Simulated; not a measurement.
The cost of calculations on MnIn15O24

The system is a supercell of composition MnIn15O24 with a charge of −1 per cell. A run at the r²SCAN level (40 atoms, 3×3×3 k mesh) finished in 2.4 min, on 4 threads of an Intel Xeon Platinum 8488C (Sapphire Rapids). Every run below took under ten minutes.

Starting cell: 40 atoms, edges of 7.971 Å, angles of 87°, 12.61 Å³ per atom. Relaxation of the atoms, run with an electronic-structure code. Further output: populations and field gradients. Settings: plane waves to 420 eV with PAW; a 3×3×3 k mesh; spin-polarised. PBE took 7.8 min on 4 threads of an Arm Neoverse V1. Result: no gap, net moment 4.92 μB.

Cell: 40 atoms, edges of 7.971 Å, angles of 87°, 12.61 Å³ per atom. Its atoms' positions may differ from those above. Single point with forces, stress, populations, fields on a grid and field gradients, run with an electronic-structure code. Settings: plane waves to 500 eV with PAW; a 3×3×3 k mesh; spin-polarised. r²SCAN took 2.4 min on 4 threads of an Intel Xeon Platinum 8488C (Sapphire Rapids). Result: no gap, largest force 0.456 eV/Å, net moment 4.93 μB.

The r²SCAN run was launched with:
    dft run input.yaml --threads 4 --pin off --max-ram 8192MiB --backend cpu --events-out ev --progress --plain --runs-dir out

Each time is the wall time of a single run on a host shared with other jobs, which makes it rough. The times of the program are those of a development build of December 2026. With spin, its times can include a search for a lower state. Results belong to these settings; their convergence is not shown here.
